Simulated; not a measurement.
# CH7NSi2: results and run times by method

CH7NSi2 (SMILES [SiH3]C1N[SiH2]1) has 11 atoms, and is taken here as neutral and with spin multiplicity 1. A run at the CCSD(T)/def2-TZVPP level (244 basis functions) took 5.7 min, on 2 threads of an AMD EPYC 7B13 (Zen 3).

Neighbour distances include: Si–N 1.73 Å, Si–C 1.83 to 1.86 Å, C–N 1.51 Å, Si–H 1.48 to 1.49 Å. Single points, run with an electronic-structure code. Hardware for each run: 2 threads of an AMD EPYC 7B13 (Zen 3).

| Method | Basis | Energy (hartree) | Correlation energy (hartree) | HOMO–LUMO gap (eV) | Dipole (D) | Wall time | Notes |
| --- | --- | --- | --- | --- | --- | --- | --- |
| BLYP-D4 | def2-TZVPP (244 functions) | −676.03371 | – | 4.48 | – | 2.4 s |  |
| revPBE-D4 | def2-TZVPP (244 functions) | −675.94335 | – | 4.56 | – | 2.4 s |  |
| B97M-V | def2-TZVPP (244 functions) | −675.91245 | – | 5.02 | – | 10 s |  |
| r²SCAN-D4 | def2-TZVPP (244 functions) | −675.95991 | – | 5.05 | 0.88 | 6.0 s | also forces |
| HSE06-D4 | def2-TZVPP (244 functions) | −675.69537 | – | 5.82 | – | 4.5 s |  |
| PBE0-D4 | def2-TZVPP (244 functions) | −675.71469 | – | 6.59 | – | 4.9 s |  |
| r²SCANh-D4 | def2-TZVPP (244 functions) | −675.95206 | – | 5.81 | – | 7.0 s |  |
| B2PLYP | def2-TZVPP (244 functions) | −675.74076 | – | – | – | 7.5 s | 12 frozen orbitals |
| MP2 | def2-QZVPP (464 functions) | −674.96728 | −0.67379 | – | – | 28 s | 12 frozen orbitals |
| RPA@PBE | def2-TZVPP (244 functions) | −675.32059 | −1.10526 | – | – | 6.0 s | 12 frozen orbitals |
| CCSD(T) | def2-TZVPP (244 functions) | −674.97647 | −0.70591 | – | – | 5.7 min | 12 frozen orbitals |

On like hardware and at like settings, B2PLYP/def2-TZVPP took about 3.1 times as long as BLYP-D4/def2-TZVPP, RPA@PBE/def2-TZVPP about 2.5 times and CCSD(T)/def2-TZVPP about 140 times. No ratio to BLYP-D4/def2-TZVPP is drawn for r²SCAN-D4/def2-TZVPP or MP2/def2-QZVPP, since the runs differ in settings.

The CCSD(T)/def2-TZVPP run was launched with `dft run in.yaml --threads 2 --pin off --events-out ev --progress --plain --max-ram 4352MiB`.

Each time is the wall time of a single run on a host shared with other jobs, which makes it rough. The times of the program are those of a development build of December 2026. Unless noted, its times include a search for a lower state from other starts. Results belong to these settings; their convergence is not shown here.
